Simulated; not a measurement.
# What r²SCAN and PBE0 cost for C2H3BeNaO

C2H3BeNaO has 8 atoms, and is taken here as neutral and with spin multiplicity 3, which need not be its ground state. A run at the PBE0/def2-TZVPD level (198 basis functions) finished in 29 s, on 2 threads of an Arm Neoverse V1. Every run below took under a minute.

Neighbour distances include: Na–O 2.25 Å, Na–C 2.46 to 2.52 Å, Na–Be 2.70 Å, C–O 1.37 Å. Single point, run with an electronic-structure code. Settings: def2-TZVPD (198 functions); unrestricted. PBE0 took 29 s on 2 threads of an Arm Neoverse V1. Result: energy −329.91860 hartree.

Another geometry was used too. Neighbour distances include: Na–O 1.99 Å, Na–C 2.32 to 2.38 Å, Na–Be 2.58 Å, C–O 1.34 Å. Single point, run with an electronic-structure code. Settings: def2-SVP (81 functions); unrestricted; no search from other starts. r²SCAN-D4 took 3.6 s on 2 threads of an Arm Neoverse V1. Result: energy −329.82548 hartree.

The PBE0/def2-TZVPD run was launched with `dft run input.yaml --threads 2 --pin off --max-ram 4350MiB --events-out events.jsonl --progress --plain --runs-dir runs`.

Each time is the wall time of a single run on a shared host, where other jobs can slow it. The program was a development build of December 2026, and later builds may differ in speed. Unless noted, its times include a search for a lower state from other starts. The results hold for the settings shown, and need not be converged.
